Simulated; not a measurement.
What LDA and CCSD(T) cost for In2H4O2Cl2

In2H4O2Cl2 has 10 atoms, and is taken here as neutral and with spin multiplicity 1. A run at the CCSD(T)/def2-TZVPP level (302 basis functions) finished in 25 s, on one NVIDIA H100 GPU and 2 threads of an AMD EPYC 7R13 (Zen 3). Every run below took under a minute.

Neighbour distances include: In–In 3.29 Å, In–Cl 2.33 Å, In–O 2.14 Å, In–H 1.69 Å. Single points, computed with an electronic-structure code. Settings: core potential. Each one ran with one NVIDIA H100 GPU and 2 threads of an AMD EPYC 7R13 (Zen 3).

Method      Basis                       Energy (hartree)  Correlation energy (hartree)  HOMO–LUMO gap (eV)  Dipole (D)  Wall time  Notes
LDA         def2-TZVPP (302 functions)  −1449.11921       –                             4.82                –           11 s
revPBE-D4   def2-TZVPP (302 functions)  −1453.71108       –                             4.99                –           12 s
B97M-V      def2-TZVPP (302 functions)  −1453.54855       –                             5.51                –           15 s
r²SCAN-D4   def2-TZVPP (302 functions)  −1453.83753       –                             5.58                2.85        13 s       also forces
HSE06-D4    def2-TZVPP (302 functions)  −1453.33648       –                             6.45                –           14 s
PBE0-D4     def2-TZVPP (302 functions)  −1453.36220       –                             7.22                –           14 s
r²SCANh-D4  def2-TZVPP (302 functions)  −1453.79733       –                             6.41                –           14 s
B2PLYP      def2-TZVPP (302 functions)  −1453.03657       –                             –                   –           17 s       20 frozen orbitals
MP2         def2-QZVPP (538 functions)  −1451.71912       −1.90539                      –                   –           28 s       20 frozen orbitals
RPA@PBE     def2-TZVPP (302 functions)  −1451.86179       −2.18664                      –                   –           15 s       20 frozen orbitals
CCSD(T)     def2-TZVPP (302 functions)  −1451.30306       −1.52534                      –                   –           25 s       20 frozen orbitals

No ratio to LDA/def2-TZVPP is drawn for the higher levels, because of different settings or a GPU on a shared host. A busy host probably lengthened these runs.

The CCSD(T)/def2-TZVPP run was launched with:
    dft run in.yaml --threads 2 --pin off --events-out ev --progress --plain --max-ram 32768MiB --backend cuda --devices 0, --max-vram 18GiB

Each time is the wall time of a single run on a host shared with other jobs, which makes it rough. Other jobs may have used the GPU too. The times of the program are those of a development build of December 2026. Unless noted, its times include a search for a lower state from other starts. Results belong to these settings; their convergence is not shown here.
